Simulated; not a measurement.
Timings for Zn8H22O8: PBE, PBE0 and more

Zn8H22O8 has 38 atoms, and is taken here as neutral and with spin multiplicity 3, which need not be its ground state. A run at the PBE0-D4/def2-TZVP level (764 basis functions) took 28 s, on one NVIDIA H100 GPU and 2 threads of an AMD EPYC 7R13 (Zen 3). Every run below took under a minute.

Neighbour distances: Zn–Zn 2.63 to 2.68 Å, Zn–O 2.01 to 2.32 Å, Zn–H 1.56 to 1.74 Å, O–H 0.97 to 1.04 Å. Single points, run with an electronic-structure code. Settings: unrestricted; no search from other starts; density fitting. Each run used one NVIDIA H100 GPU and 2 threads of an AMD EPYC 7R13 (Zen 3).

Method   Basis                      Energy (hartree)  Dipole (D)  Wall time  Notes
PBE-D4   def2-TZVP (764 functions)  −14847.75561      –           28 s       started from an earlier run
B3LYP5   def2-SVP (470 functions)   −14846.78736      2.32        47 s       also forces
PBE0-D4  def2-TZVP (764 functions)  −14847.87947      –           28 s

No ratio to PBE-D4/def2-TZVP is drawn for B3LYP5/def2-SVP or PBE0-D4/def2-TZVP, since the runs differ in settings.

The PBE0-D4/def2-TZVP run was launched with:
    dft run in.yaml --threads 2 --pin off --events-out ev --progress --plain --max-ram 32768MiB --backend cuda --devices 0, --max-vram 18GiB

Each time is the wall time of a single run on a shared host, where other jobs can slow it. Other jobs may have used the GPU too. The times of the program are those of a development build of December 2026. Results belong to these settings; their convergence is not shown here.
